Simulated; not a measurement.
# The cost of calculations on Be5Se5

Be5Se5 has 10 atoms, and is taken here as neutral and with spin multiplicity 5, which need not be its ground state. A run at the B2PLYP/def2-TZVP level (335 basis functions) needed 96 s, on 4 threads of an Arm Neoverse V2, building on an earlier run.

Neighbour distances: Be–Se 2.11 to 2.55 Å, Be–Be 2.17 to 2.33 Å. Single points, computed with an electronic-structure code. Settings: unrestricted; no search from other starts. Hardware for each run: 4 threads of an Arm Neoverse V2.
- PBE-D4 (def2-TZVP, 335 functions; started from an earlier run): 22 s; energy −12079.90903 hartree
- r²SCAN-D4 (def2-TZVP, 335 functions; started from an earlier run): 61 s; energy −12081.74540 hartree
- HF (STO-3G, 115 functions): 4.8 s; energy −11940.46629 hartree
- PBE0-D4 (def2-TZVP, 335 functions; started from an earlier run): 58 s; energy −12080.31191 hartree
- B2PLYP (def2-TZVP, 335 functions; 45 frozen orbitals; started from an earlier run): 96 s; energy −12079.85095 hartree

No ratio to PBE-D4/def2-TZVP is drawn for r²SCAN-D4/def2-TZVP, PBE0-D4/def2-TZVP or B2PLYP/def2-TZVP, because of a start from an earlier run.

The B2PLYP/def2-TZVP run was launched with `dft run in.yaml --threads 4 --pin off --events-out ev --progress --plain --max-ram 6963MiB`.

Each time is the wall time of a single run on a shared host, where other jobs can slow it. The program was a development build of December 2026, and later builds may differ in speed. Results belong to these settings; their convergence is not shown here.
